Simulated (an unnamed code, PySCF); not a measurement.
# The cost of calculations on C4H3F3S

C4H3F3S (SMILES CC(=C=S)C(F)(F)F) has 11 atoms, and is taken here as neutral and with spin multiplicity 1. A run at the CCSD(T)/def2-SVP level (131 basis functions) finished in 26 s in the unnamed code, on 4 threads of an Arm Neoverse V1.

Neighbour distances: C–S 1.57 Å, C–F 1.35 to 1.36 Å, C–C 1.33 to 1.51 Å, C–H 1.10 to 1.11 Å. Single points, run with the unnamed code. Each one ran with 4 threads of an Arm Neoverse V1.

| Method | Basis | Energy (hartree) | Correlation energy (hartree) | Wall time | Notes |
| --- | --- | --- | --- | --- | --- |
| MP2 | def2-TZVPP (301 functions) | −850.77390 | −1.54849 | 7.8 s | 12 frozen orbitals |
| CCSD(T) | def2-SVP (131 functions) | −849.82755 | −1.28492 | 26 s | 12 frozen orbitals |

No ratio is drawn from the two times, since the runs differ in settings.

Another geometry was used too. Neighbour distances: C–S 1.55 Å, C–F 1.34 to 1.35 Å, C–C 1.31 to 1.51 Å, C–H 1.09 Å. NMR calculation, run with PySCF 2.14.0 (with in-house routines). Settings: pcSseg-1 (158 functions); density fitting; ωB97X-D. Result: mean C shielding 61.9 ppm, mean H shielding 29.77 ppm, HOMO–LUMO gap 7.77 eV.

Neighbour distances: C–S 1.55 Å, C–F 1.34 to 1.35 Å, C–C 1.31 to 1.51 Å, C–H 1.09 Å. Single point, computed with the unnamed code. Settings: def2-SVP (131 functions); no search from other starts. r²SCAN-D4 took 1.6 s on 4 threads of an Arm Neoverse V1. Result: energy −851.21591 hartree.

The CCSD(T)/def2-SVP run was launched with `dft run input.yaml --threads 4 --pin off --max-ram 7830MiB --events-out events.jsonl --progress --plain --runs-dir runs`.

Times are wall-clock times, each measured once on a shared host, where other jobs can slow it. The times of the unnamed code are those of a development build of December 2026. Unless noted, its times include a search for a lower state from other starts. The results hold for the settings shown, and need not be converged.
